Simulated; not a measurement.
# The cost of calculations on CH2OSSi

CH2OSSi has 6 atoms, and is taken here as neutral and with spin multiplicity 1. A run at the CCSD(T)/def2-TZVPP level (174 basis functions) finished in 37 s, on 2 threads of an Intel Xeon Platinum 8259CL (Cascade Lake). Every run below took under a minute.

Neighbour distances include: Si–S 2.59 Å, S–O 1.69 Å, C–S 1.79 Å, Si–O 1.68 Å. Single points, run with an electronic-structure code. Settings: def2-TZVPP (174 functions). Hardware for each run: 2 threads of an Intel Xeon Platinum 8259CL (Cascade Lake).

| Method | Energy (hartree) | Correlation energy (hartree) | HOMO–LUMO gap (eV) | Wall time | Notes |
| --- | --- | --- | --- | --- | --- |
| PBE-D4 | −801.81417 | – | – | 2.9 s |  |
| r²SCAN-D4 | −802.13419 | – | – | 5.5 s |  |
| B3LYP-D4 | −802.29546 | – | – | 4.4 s |  |
| PBE0-D4 | −801.86709 | – | 4.34 | 4.5 s |  |
| ωB97M-V | −802.18148 | – | – | 11 s |  |
| CCSD(T) | −801.11624 | −0.73203 | – | 37 s | 12 frozen orbitals |

On like hardware and at like settings, r²SCAN-D4 took about 1.9 times as long as PBE-D4, ωB97M-V about 3.9 times and CCSD(T) about 13 times.

The CCSD(T) run was launched with `dft run in.yaml --threads 2 --pin off --events-out ev --progress --plain --max-ram 4352MiB`.

Each time is the wall time of a single run on a host shared with other jobs, which makes it rough. The program was a development build of December 2026, and later builds may differ in speed. Unless noted, its times include a search for a lower state from other starts. The results hold for the settings shown, and need not be converged.
